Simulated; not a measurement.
GaSiH2OCl at 2 levels of theory: results, times and hardware

GaSiH2OCl (SMILES [Cl][Ga]1[O][SiH2]1) has 6 atoms, and is taken here as neutral and with spin multiplicity 3, which need not be its ground state. A run at the B97/def2-SVP level (92 basis functions) finished in 8.5 s, on 2 threads of an Arm Neoverse V1.

Neighbour distances include: Ga–Cl 1.99 Å, Ga–Si 2.41 Å, Ga–O 1.97 Å, Si–O 1.61 Å. The geometry need not be a minimum. Single point, run with an electronic-structure code. Settings: def2-SVP (92 functions); unrestricted; density fitting. B97 took 8.5 s on 2 threads of an Arm Neoverse V1. Result: energy −2750.14727 hartree.

Another geometry was used too. Neighbour distances include: Ga–Cl 2.07 Å, Ga–Si 2.60 Å, Ga–O 1.93 Å, Si–O 1.70 Å. The geometry need not be a minimum. Single point, computed with an electronic-structure code. Settings: def2-SVP (92 functions); unrestricted. PBE-D3(BJ)-ATM took 6.5 s on 2 threads of an Arm Neoverse V1. Result: energy −2749.72200 hartree.

The B97 run was launched with:
    dft run in.yaml --threads 2 --pin off --events-out ev --progress --plain --max-ram 4352MiB

Times are wall-clock times, each measured once on a shared host, where other jobs can slow it. The program was a development build of December 2026, and later builds may differ in speed. Unless noted, its times include a search for a lower state from other starts. Results belong to these settings; their convergence is not shown here.
